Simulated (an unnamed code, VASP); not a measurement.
What r²SCAN cost for VHg2

The system is a crystal of composition VHg2. A relaxation of cell and atoms at the r²SCAN level (3 atoms, 12×12×12 k mesh) needed 7.7 min in the unnamed code, on 1 thread of an Arm Neoverse V2.

Starting cell: 3 atoms, space group P6/mmm, edges of 4.579, 4.579 and 3.319 Å, angles of 90°, 90° and 120°, 20.09 Å³ per atom. Relaxation of cell and atoms, computed with the unnamed code. Further output: populations and fields on a grid. Settings: plane waves to 500 eV with PAW; a 12×12×12 k mesh; spin-polarised. r²SCAN took 7.7 min on 1 thread of an Arm Neoverse V2. Result: relaxed volume 19.81 Å³/atom, no gap, net moment 2.95 μB.

Another cell: 3 atoms, space group P6/mmm, edges of 4.819, 4.819 and 3.017 Å, angles of 90°, 90° and 120°, 20.23 Å³ per atom. Single point with forces, stress, populations and fields on a grid, computed with VASP 6.6.1. Settings: plane waves to 500 eV with PAW (Hg, V_sv); a 12×12×12 k mesh; spin-polarised; PBE. Result: no gap, pressure 0.6 GPa, net moment 2.84 μB.

The r²SCAN run was launched with:
    dft run input.yaml --threads 1 --pin off --max-ram 2560MiB --backend cpu --events-out ev --progress --plain --runs-dir out

Each time is the wall time of a single run on a host shared with other jobs, which makes it rough. The times of the unnamed code are those of a development build of December 2026. With spin, its times can include a search for a lower state. Some runs may not have reached the lowest state. Results belong to these settings; their convergence is not shown here.
